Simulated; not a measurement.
# The cost of calculations on SnGeNH5O

SnGeNH5O (SMILES [NH2][GeH]=[SnH][OH]) has 9 atoms, and is taken here as neutral and with spin multiplicity 1. A run at the r²SCAN-D4/def2-SVP level (111 basis functions) finished in 1.9 s, on 2 threads of an Intel Xeon Platinum 8375C (Ice Lake).

Neighbour distances include: Sn–Ge 2.88 Å, Sn–O 2.04 Å, Ge–N 1.79 Å, Sn–H 1.87 Å. Single points, run with an electronic-structure code. Each run used 2 threads of an Intel Xeon Platinum 8375C (Ice Lake).

| Method | Basis | Energy (hartree) | HOMO–LUMO gap (eV) | Wall time | Notes |
| --- | --- | --- | --- | --- | --- |
| r²SCAN-D4 | def2-SVP (111 functions) | −2423.92173 | 2.33 | 1.9 s | no search from other starts; core potential |
| HF | STO-3G (60 functions) | −8145.46802 | – | 0.68 s |  |

No cost ratio is given, since the runs differ in settings.

The r²SCAN-D4/def2-SVP run was launched with `dft run input.yaml --threads 2 --pin off --max-ram 4350MiB --events-out events.jsonl --progress --plain --runs-dir runs`.

Each time is the wall time of a single run on a shared host, where other jobs can slow it. The times of the program are those of a development build of December 2026. Unless noted, its times include a search for a lower state from other starts. Results belong to these settings; their convergence is not shown here.
